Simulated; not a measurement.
# Timings for Cs8Sn8Br23: PBEsol and HSE06

The system is a supercell of composition Cs8Sn8Br23. A run at the HSE06 level (39 atoms, 1×1×1 shifted k mesh) needed 23 s, on one NVIDIA GB200 GPU and 8 threads of an Arm Neoverse V2. Every run below took under a minute.

Cell: 39 atoms, edges of 11.500 Å, angles of 90°, 39.00 Å³ per atom. Single point with forces, populations and analysis of states, run with an electronic-structure code. Settings: plane waves to 420 eV with PAW; a 1×1×1 shifted k mesh; spin-polarised; symmetry off. HSE06 took 23 s on one NVIDIA GB200 GPU and 8 threads of an Arm Neoverse V2. Result: largest force 0.232 eV/Å.

At one k point in this cell, the results of HSE06 may be off.

Starting cell: 39 atoms, edges of 11.500 Å, angles of 90°, 39.00 Å³ per atom. Its atoms' positions may differ from those above. Relaxation of the atoms, computed with an electronic-structure code. Further output: populations. Settings: plane waves to 420 eV with PAW; a 1×1×1 shifted k mesh; spin-polarised; symmetry off. PBEsol took 8.8 s on one NVIDIA GB200 GPU and 8 threads of an Arm Neoverse V2. Result: gap 0.56 eV, net moment 1.00 μB.

The HSE06 run was launched with `dft run in.yaml --threads 8 --pin off --max-ram 118750MiB --runs-dir r --events-out ev --progress --plain --backend cuda --devices 0, --max-vram 170GiB`.

Each time is the wall time of a single run on a shared host, where other jobs can slow it. Other jobs may have used the GPU too. The times of the program are those of a development build of December 2026. With spin, its times can include a search for a lower state. Gaps lie between the cell's highest filled and lowest empty level on the k mesh. Results belong to these settings; their convergence is not shown here.
